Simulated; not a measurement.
# What PBE and r²SCAN cost for In3NO3

The system is a crystal of composition In3NO3. A run at the r²SCAN level (14 atoms, 7×7×7 k mesh) took 4.4 min, on 1 thread of an Arm Neoverse V1. Every run below took under five minutes.

Cell: 14 atoms, space group Ima2, edges of 6.563 Å, angles of 120°, 90.3° and 119.7°, 14.31 Å³ per atom. Single points with forces, stress, populations and field gradients, computed with an electronic-structure code. Settings: a 7×7×7 k mesh; no spin polarisation. Each one ran with 1 thread of an Arm Neoverse V1.
- PBE (plane waves to 420 eV with PAW; also fields on a grid): 2.7 min; gap 0.02 eV, pressure −0.7 GPa, largest force 0.213 eV/Å
- r²SCAN (plane waves to 500 eV with PAW): 4.4 min; gap 0.02 eV, pressure −6.1 GPa, largest force 0.274 eV/Å

No ratio is drawn from the two times, since the runs differ in settings.

The r²SCAN run was launched with `dft run input.yaml --threads 1 --pin off --max-ram 2560MiB --backend cpu --events-out ev --progress --plain --runs-dir out`.

Each time is the wall time of a single run on a shared host, where other jobs can slow it. The times of the program are those of a development build of December 2026. Gaps are read on the k mesh, which can miss the band edges. The results hold for the settings shown, and need not be converged.
